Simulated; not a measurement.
# Timings for C2H11NSeSi2: r²SCAN, CCSD(T) and more

C2H11NSeSi2 (SMILES C[Se][SiH2]N(C)[SiH3]) has 17 atoms, and is taken here as neutral and with spin multiplicity 1. A run at the CCSD(T)/def2-SVP level (165 basis functions) needed 53 s, on 4 threads of an Arm Neoverse V2.

Neighbour distances include: Si–Se 2.30 Å, C–Se 1.98 Å, Si–N 1.76 to 1.77 Å, C–N 1.47 Å. Single points, computed with an electronic-structure code. Hardware for each run: 4 threads of an Arm Neoverse V2.
- MP2 (def2-TZVPP, 379 functions; 22 frozen orbitals): 13 s; energy −3115.52813 hartree, correlation energy −1.09544 hartree
- CCSD(T) (def2-SVP, 165 functions; 22 frozen orbitals): 53 s; energy −3114.77630 hartree, correlation energy −1.00214 hartree

No ratio is drawn from the two times, since the runs differ in settings.

Another geometry was used too. Neighbour distances include: Si–Se 2.27 Å, C–Se 1.96 Å, Si–N 1.73 to 1.75 Å, C–N 1.45 Å. Single point, computed with an electronic-structure code. Settings: def2-SVP (165 functions); no search from other starts. r²SCAN-D4 took 2.6 s on 4 threads of an Arm Neoverse V2. Result: energy −3117.45235 hartree.

The CCSD(T)/def2-SVP run was launched with `dft run input.yaml --threads 4 --pin off --max-ram 7830MiB --events-out events.jsonl --progress --plain --runs-dir runs`.

Each time is the wall time of a single run on a shared host, where other jobs can slow it. The program was a development build of December 2026, and later builds may differ in speed. Unless noted, its times include a search for a lower state from other starts. Results belong to these settings; their convergence is not shown here.
